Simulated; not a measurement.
Timings for AlGe2HCl: r²SCAN, CCSD(T) and more

AlGe2HCl (SMILES [Cl][Al]1[Ge+]=[GeH]1) has 5 atoms, and is taken here with a charge of +1 and with spin multiplicity 1. A run at the CCSD(T)/def2-SVP level (105 basis functions) took 35 s, on 1 thread of an Intel Xeon at 2.5 GHz (Skylake/Cascade Lake). Every run below took under a minute.

Neighbour distances: Ge–Ge 2.24 Å, Al–Ge 2.44 to 2.63 Å, Al–Cl 2.04 Å, Ge–H 1.54 Å. Single points, computed with an electronic-structure code. Each one ran with 1 thread of an Intel Xeon at 2.5 GHz (Skylake/Cascade Lake).

Method   Basis                       Energy (hartree)  Correlation energy (hartree)  HOMO–LUMO gap (eV)  Wall time  Notes
PBE0     def2-TZVPD (206 functions)  −4856.25856       –                             2.87                38 s       also forces
MP2      def2-TZVPP (194 functions)  −4853.26872       −0.72291                      –                   30 s       28 frozen orbitals
CCSD(T)  def2-SVP (105 functions)    −4852.42733       −0.65473                      –                   35 s       28 frozen orbitals

No ratio to PBE0/def2-TZVPD is drawn for MP2/def2-TZVPP or CCSD(T)/def2-SVP, since the runs differ in settings.

Another geometry was used too. Neighbour distances: Ge–Ge 2.31 Å, Al–Ge 2.52 to 2.54 Å, Al–Cl 1.99 Å, Ge–H 1.58 Å. Single point, run with an electronic-structure code. Settings: def2-SVP (105 functions); no search from other starts. r²SCAN-D4 took 8.4 s on 1 thread of an Intel Xeon at 2.5 GHz (Skylake/Cascade Lake). Result: energy −4856.20839 hartree, HOMO–LUMO gap 1.42 eV.

The CCSD(T)/def2-SVP run was launched with:
    dft run input.yaml --threads 1 --pin off --max-ram 2610MiB --events-out events.jsonl --progress --plain --runs-dir runs

Times are wall-clock times, each measured once on a shared host, where other jobs can slow it. The program was a development build of December 2026, and later builds may differ in speed. Unless noted, its times include a search for a lower state from other starts. Results belong to these settings; their convergence is not shown here.
